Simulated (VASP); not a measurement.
# Timings for Sr8CaTi6O24: PBEsol and r²SCAN

The system is a supercell of composition Sr8CaTi6O24. A run at the r²SCAN level (39 atoms, 1×1×1 shifted k mesh) took 58 min in VASP, with 1 MPI rank on an Intel Xeon Platinum 8259CL (Cascade Lake).

Cell: 39 atoms, edges of 7.783 Å, angles of 90°, 12.09 Å³ per atom. Single points with forces and stress, computed with VASP 6.6.1. Settings: plane waves to 520 eV with PAW (Ca_sv, O, Sr_sv, Ti_sv); a 1×1×1 shifted k mesh; no spin polarisation; symmetry off. Each one ran with 1 MPI rank on an Intel Xeon Platinum 8259CL (Cascade Lake).

| Method | Gap (eV) | Pressure (GPa) | Largest force (eV/Å) | Wall time | Notes |
| --- | --- | --- | --- | --- | --- |
| PBEsol | 0.03 | 6.8 | 0.278 | 21 min | also fields on a grid |
| r²SCAN | 0.04 | 9.9 | 0.293 | 58 min |  |

No ratio is drawn from the two times, since the runs differ in settings. The time of r²SCAN includes a first step with PBE, which took 20 min.

Each step of the r²SCAN run was launched with `mpirun -np 1 vasp_std > vasp.out`.

Each time is the wall time of a single run on a host shared with other jobs, which makes it rough. Gaps lie between the cell's highest filled and lowest empty level on the k mesh. The 1×1×1 mesh is coarse, and a denser one would cost more. The results hold for the settings shown, and need not be converged.
